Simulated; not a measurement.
How long does CCSD(T) take for BNH6Se?

BNH6Se (SMILES [BH3-][NH2+][SeH]) has 9 atoms, and is taken here as neutral and with spin multiplicity 1. A run at the CCSD(T)/def2-TZVP level (146 basis functions) needed 30 s, on 2 threads of an Arm Neoverse V1. Every run below took under a minute.

Neighbour distances include: N–Se 1.93 Å, B–N 1.64 Å, Se–H 1.47 Å, N–H 1.02 Å. Single points, run with an electronic-structure code. Each one ran with 2 threads of an Arm Neoverse V1.

Method   Basis                       Energy (hartree)  Correlation energy (hartree)  HOMO–LUMO gap (eV)  Dipole (D)  Wall time  Notes
PBE0     def2-TZVPD (185 functions)  −2484.38078       –                             5.71                4.10        5.1 s      also forces
CCSD(T)  def2-TZVP (146 functions)   −2483.14187       −0.67801                      –                   –           30 s       11 frozen orbitals

No ratio is drawn from the two times, since the runs differ in settings.

Another geometry was used too. Neighbour distances include: N–Se 1.92 Å, B–N 1.67 Å, Se–H 1.44 Å, N–H 1.02 Å. Single point, run with an electronic-structure code. Settings: def2-SVP (90 functions); no search from other starts. r²SCAN-D4 took 1.5 s on 2 threads of an Arm Neoverse V1. Result: energy −2484.31889 hartree.

The CCSD(T)/def2-TZVP run was launched with:
    dft run input.yaml --threads 2 --pin off --max-ram 4350MiB --events-out events.jsonl --progress --plain --runs-dir runs

Each time is the wall time of a single run on a host shared with other jobs, which makes it rough. The times of the program are those of a development build of December 2026. Unless noted, its times include a search for a lower state from other starts. Results belong to these settings; their convergence is not shown here.
